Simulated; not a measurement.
How long does CCSD(T) take for C2H7GeN?

C2H7GeN (SMILES C=[C](N)[GeH3]) has 11 atoms, and is taken here as neutral and with spin multiplicity 1. A run at the CCSD(T)/def2-TZVPP level (239 basis functions) finished in 85 s, on 4 threads of an AMD EPYC 9R14 (Zen 4). Every run below took under five minutes.

Neighbour distances include: Ge–C 1.95 Å, C–N 1.38 Å, C–C 1.34 Å, Ge–H 1.53 to 1.54 Å. Single points, computed with an electronic-structure code. Hardware for each run: 4 threads of an AMD EPYC 9R14 (Zen 4).

Method      Basis                       Energy (hartree)  Correlation energy (hartree)  HOMO–LUMO gap (eV)  Dipole (D)  Wall time  Notes
LDA         def2-TZVPP (239 functions)  −2207.82844       –                             4.47                –           0.85 s
revPBE-D4   def2-TZVPP (239 functions)  −2212.02201       –                             4.53                –           1.3 s
B97M-V      def2-TZVPP (239 functions)  −2211.80559       –                             4.97                –           4.4 s
r²SCAN-D4   def2-TZVPP (239 functions)  −2212.11033       –                             4.93                1.50        2.7 s      also forces
HSE06-D4    def2-TZVPP (239 functions)  −2211.77118       –                             5.79                –           2.0 s
PBE0-D4     def2-TZVPP (239 functions)  −2211.77913       –                             6.57                –           1.8 s
r²SCAN0-D4  def2-TZVPP (239 functions)  −2212.07563       –                             6.85                –           2.9 s
PBE-QIDH    def2-TZVPP (239 functions)  −2211.42509       –                             –                   –           3.5 s      12 frozen orbitals
MP2         def2-QZVPP (470 functions)  −2210.79966       −1.10566                      –                   –           14 s       12 frozen orbitals
RPA@PBE     def2-TZVPP (239 functions)  −2210.90076       −1.31459                      –                   –           3.4 s      12 frozen orbitals
CCSD(T)     def2-TZVPP (239 functions)  −2210.51895       −0.87340                      –                   –           85 s       12 frozen orbitals

On like hardware and at like settings, PBE-QIDH/def2-TZVPP took about 2.7 times as long as revPBE-D4/def2-TZVPP, RPA@PBE/def2-TZVPP about 2.6 times and CCSD(T)/def2-TZVPP about 65 times. No ratio to revPBE-D4/def2-TZVPP is drawn for r²SCAN-D4/def2-TZVPP or MP2/def2-QZVPP, since the runs differ in settings.

The CCSD(T)/def2-TZVPP run was launched with:
    dft run in.yaml --threads 4 --pin off --events-out ev --progress --plain --max-ram 10444MiB

Each time is the wall time of a single run on a shared host, where other jobs can slow it. The program was a development build of December 2026, and later builds may differ in speed. Unless noted, its times include a search for a lower state from other starts. The results hold for the settings shown, and need not be converged.
